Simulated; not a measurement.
# How long does r²SCAN take for SnSi2NH3?

SnSi2NH3 has 7 atoms, and is taken here as neutral and with spin multiplicity 1. A run at the r²SCAN-D4/def2-SVP level (91 basis functions) finished in 1.7 s, on 1 thread of an Intel Xeon 6975P-C (Granite Rapids). Every run below took under ten seconds.

Neighbour distances: Sn–Si 2.51 to 2.60 Å, Si–N 1.68 to 1.73 Å, Si–H 1.46 to 1.47 Å. Single points, run with an electronic-structure code. Each run used 1 thread of an Intel Xeon 6975P-C (Granite Rapids).

| Method | Basis | Energy (hartree) | HOMO–LUMO gap (eV) | Wall time | Notes |
| --- | --- | --- | --- | --- | --- |
| r²SCAN-D4 | def2-SVP (91 functions) | −849.57703 | 1.25 | 1.7 s | no search from other starts; core potential |
| HF | STO-3G (53 functions) | −6589.87198 | – | 0.69 s |  |

No ratio is drawn from the two times, since the runs differ in settings.

The r²SCAN-D4/def2-SVP run was launched with `dft run input.yaml --threads 1 --pin off --max-ram 2610MiB --events-out events.jsonl --progress --plain --runs-dir runs`.

Times are wall-clock times, each measured once on a host shared with other jobs, which makes it rough. The times of the program are those of a development build of December 2026. Unless noted, its times include a search for a lower state from other starts. The results hold for the settings shown, and need not be converged.
